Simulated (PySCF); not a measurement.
# C7H11LuO2: results and run times by method

C7H11LuO2 has 21 atoms, and is taken here as neutral and with spin multiplicity 1. A run at the ωB97X level (214 basis functions) needed 29 s in PySCF, on 4 threads of an Arm Neoverse V2, building on an earlier run. Every run below took under a minute.

Neighbour distances include: Lu–O 2.00 Å, Lu–C 2.62 to 2.63 Å, C–O 1.38 Å, C–C 1.41 to 1.42 Å. Single points with forces, run with PySCF 2.14.0. Settings: Lu lcecp-1-SVP with ECP60, C def2-SVP, H def2-SVP, O def2-SVP (214 functions); density fitting; 14 f electrons in the core, outside the multiplicity; started from an earlier run. Each run used 4 threads of an Arm Neoverse V2.

| Method | Energy (hartree) | HOMO–LUMO gap (eV) | Dipole (D) | Wall time |
| --- | --- | --- | --- | --- |
| HF | −460.58932 | 10.17 | 0.27 | 11 s |
| ωB97X | −463.52783 | 9.40 | 0.14 | 29 s |

No ratio is drawn from the two times, because of a start from an earlier run.

The ωB97X run was launched with `OMP_NUM_THREADS=4 python run.py`.

Times are wall-clock times, each measured once on a host shared with other jobs, which makes it rough. Results belong to these settings; their convergence is not shown here.
